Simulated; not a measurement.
How long does r²SCAN take for C2H4ClSi?

C2H4ClSi (SMILES Cl[SiH]1[CH-]C1) has 8 atoms, and is taken here with a charge of −1 and with spin multiplicity 1. A run at the r²SCAN-D4/def2-SVPD level (123 basis functions) took 2.1 s, on 2 threads of an Arm Neoverse V2. Every run below took under ten seconds.

Neighbour distances include: Si–Cl 2.15 Å, Si–C 1.82 to 1.88 Å, C–C 1.55 Å, Si–H 1.48 Å. Single points, run with an electronic-structure code. Each run used 2 threads of an Arm Neoverse V2.

Method     Basis                      Energy (hartree)  Wall time  Notes
r²SCAN-D4  def2-SVPD (123 functions)  −827.90757        2.1 s      no search from other starts
HF         STO-3G (32 functions)      −817.10272        0.10 s

No cost ratio is given, since the runs differ in settings.

The r²SCAN-D4/def2-SVPD run was launched with:
    dft run input.yaml --threads 2 --pin off --max-ram 4350MiB --events-out events.jsonl --progress --plain --runs-dir runs

Times are wall-clock times, each measured once on a host shared with other jobs, which makes it rough. The program was a development build of December 2026, and later builds may differ in speed. Unless noted, its times include a search for a lower state from other starts. The results hold for the settings shown, and need not be converged.
